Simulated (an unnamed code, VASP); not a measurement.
# Timings for SrSnTe3: r²SCAN

The system is a crystal of composition SrSnTe3. A relaxation of cell and atoms at the r²SCAN+rVV10 level (5 atoms, 4×4×4 k mesh) took 15 min in VASP, with 1 MPI rank on an AMD EPYC (Zen 5).

Starting cell: 5 atoms, space group Pm-3m, edges of 5.657 Å, angles of 90°, 36.20 Å³ per atom. Relaxation of cell and atoms, run with VASP 6.6.1. Settings: plane waves to 550 eV with PAW (Sn_d, Sr_sv, Te); a 4×4×4 k mesh; no spin polarisation. r²SCAN+rVV10 took 15 min with 1 MPI rank on an AMD EPYC (Zen 5). Result: relaxed volume 36.99 Å³/atom, no gap.

The time of r²SCAN+rVV10 includes a first relaxation with PBE, which took 1.7 min.

Starting cell: 5 atoms, space group Pm-3m, edges of 5.783 Å, angles of 90°, 38.68 Å³ per atom. Relaxation of cell and atoms, computed with the unnamed code. Further output: fields on a grid. Settings: plane waves to 420 eV with PAW; a 4×4×4 k mesh; no spin polarisation; PBEsol. Result: relaxed volume 36.20 Å³/atom, no gap.

Each step of the r²SCAN+rVV10 run was launched with `mpirun -np 1 vasp_std > vasp.out`.

Times are wall-clock times, each measured once on a shared host, where other jobs can slow it. Results belong to these settings; their convergence is not shown here.
